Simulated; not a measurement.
# The cost of calculations on LiAg

LiAg (SMILES [Li][Ag]) has 2 atoms, and is taken here as neutral and with spin multiplicity 1. A run at the CCSD(T)/def2-QZVPP level (123 basis functions) finished in 3.9 s, on 2 threads of an AMD EPYC 7R13 (Zen 3).

Neighbour distances: Li–Ag 2.40 Å. Single points, computed with an electronic-structure code. Settings: core potential. Each run used 2 threads of an AMD EPYC 7R13 (Zen 3).

| Method | Basis | Energy (hartree) | Correlation energy (hartree) | HOMO–LUMO gap (eV) | Dipole (D) | Wall time | Notes |
| --- | --- | --- | --- | --- | --- | --- | --- |
| LDA | def2-TZVPP (75 functions) | −154.13251 | – | 2.27 | – | 0.35 s |  |
| BLYP-D4 | def2-TZVPP (75 functions) | −154.49909 | – | 2.00 | – | 0.55 s |  |
| B97M-V | def2-TZVPP (75 functions) | −154.53758 | – | 2.01 | – | 1.4 s |  |
| r²SCAN-D4 | def2-TZVPP (75 functions) | −154.56436 | – | 2.77 | 4.95 | 1.1 s | also forces |
| CAM-B3LYP-D4 | def2-TZVPP (75 functions) | −154.47287 | – | 4.84 | – | 0.70 s |  |
| HSE06-D4 | def2-TZVPP (75 functions) | −154.49269 | – | 2.55 | – | 0.60 s |  |
| PBE0-D4 | def2-TZVPP (75 functions) | −154.49429 | – | 3.25 | – | 0.50 s |  |
| B2PLYP | def2-TZVPP (75 functions) | −154.43092 | – | – | – | 0.80 s | no frozen orbitals |
| RPA@PBE | def2-TZVPP (75 functions) | −154.53609 | −0.99535 | – | – | 1.7 s | no frozen orbitals |
| CCSD(T) | def2-TZVPP (75 functions) | −154.28949 | −0.72291 | – | – | 1.5 s | no frozen orbitals |
| CCSD(T) | def2-QZVPP (123 functions) | −154.38137 | −0.81317 | – | – | 3.9 s | no frozen orbitals |

With matching settings and hardware, RPA@PBE/def2-TZVPP took about 1.1 times as long as B97M-V/def2-TZVPP, and CCSD(T)/def2-TZVPP about as long. No ratio to B97M-V/def2-TZVPP is drawn for the other higher levels, because of different settings or a very short run.

The CCSD(T)/def2-QZVPP run was launched with `dft run in.yaml --threads 2 --pin off --events-out ev --progress --plain --max-ram 32768MiB --backend cpu`.

Times are wall-clock times, each measured once on a shared host, where other jobs can slow it. The program was a development build of December 2026, and later builds may differ in speed. Unless noted, its times include a search for a lower state from other starts. The results hold for the settings shown, and need not be converged.
